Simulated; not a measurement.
# Timings for MgAgF3: PBE, HSE06 and more

The system is a crystal of composition MgAgF3. A run at the HSE06 level (5 atoms, 4×4×4 k mesh) took 15 s, on 4 threads of an Arm Neoverse N1. Every run below took under a minute.

Cell: 5 atoms, space group Pm-3m, edges of 3.910 Å, angles of 90°, 11.96 Å³ per atom. Single points with forces and stress, run with an electronic-structure code. Settings: no spin polarisation.
- PBE (plane waves to 420 eV with PAW; 4×4×4 mesh): 1.0 s on 4 threads of an Arm Neoverse N1; gap 2.09 eV, pressure 5.2 GPa
- r²SCAN (plane waves to 500 eV with PAW; 6×6×6 mesh): 2.3 s on 2 threads of an Arm Neoverse V2; gap 2.70 eV, pressure 0.0 GPa
- HSE06 (plane waves to 420 eV with PAW; 4×4×4 mesh): 15 s on 4 threads of an Arm Neoverse N1; gap 4.24 eV, pressure 2.4 GPa
- PBE0 (plane waves to 420 eV with PAW; 4×4×4 mesh; also bands on a path): 18 s on 4 threads of an Arm Neoverse V1; gap 4.98 eV, pressure 2.1 GPa

At the same numerical settings on the same kind of machine, HSE06 took about 15 times as long as PBE. No ratio to PBE is drawn for r²SCAN or PBE0, since the runs differ in hardware and settings. The gap is 2.15 eV wider with HSE06 than with PBE.

Starting cell: 5 atoms, space group Pm-3m, edges of 3.988 Å, angles of 90°, 12.69 Å³ per atom. Relaxations of cell and atoms, run with an electronic-structure code. Settings: a 6×6×6 k mesh; no spin polarisation. Hardware for each run: 4 threads of an Arm Neoverse V1.
- PBEsol (plane waves to 420 eV with PAW; also fields on a grid): 4.9 s; relaxed volume 12.01 Å³/atom, gap 1.91 eV
- r²SCAN (plane waves to 500 eV with PAW): 6.7 s; relaxed volume 11.96 Å³/atom, gap 2.70 eV

No cost ratio is given, since the runs differ in settings.

The HSE06 run was launched with `dft run input.yaml --threads 4 --pin off --max-ram 4608MiB --backend cpu --events-out ev --progress --plain --runs-dir out`.

Times are wall-clock times, each measured once on a host shared with other jobs, which makes it rough. The program was a development build of December 2026, and later builds may differ in speed. Gaps are read on the k mesh, which can miss the band edges. Results belong to these settings; their convergence is not shown here.
